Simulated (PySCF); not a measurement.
# C3H9AlS: results and run times by method

C3H9AlS (SMILES CC(C)[S][AlH2]) has 14 atoms, and is taken here as neutral and with spin multiplicity 1. An NMR calculation at the B3LYP/pcSseg-1 level (144 basis functions) needed 12 s in PySCF, on 1 thread of an Arm Neoverse V1. Every run below took under a minute.

Neighbour distances include: Al–S 2.17 Å, C–S 1.86 Å, C–C 1.52 Å, Al–H 1.58 to 1.59 Å. NMR calculations, computed with PySCF 2.14.0 (with in-house routines). Settings: pcSseg-1 (144 functions); density fitting. Each run used 1 thread of an Arm Neoverse V1.

| Method | Mean C shielding (ppm) | Mean H shielding (ppm) | HOMO–LUMO gap (eV) | Wall time |
| --- | --- | --- | --- | --- |
| BP86 | 142.7 | 28.73 | 4.10 | 18 s |
| PBE | 143.1 | 28.67 | 4.05 | 19 s |
| B3LYP | 143.1 | 28.97 | 5.46 | 12 s |
| PBE0 | 149.5 | 28.83 | 5.88 | 13 s |
| mPW1PW91 | 148.7 | 28.90 | 5.90 | 13 s |

On like hardware and at like settings, PBE0 took about 0.66 times as long as PBE. A ratio under one can come from fewer iterations or a quieter host.

Times are wall-clock times, each measured once on a shared host, where other jobs can slow it. The results hold for the settings shown, and need not be converged.
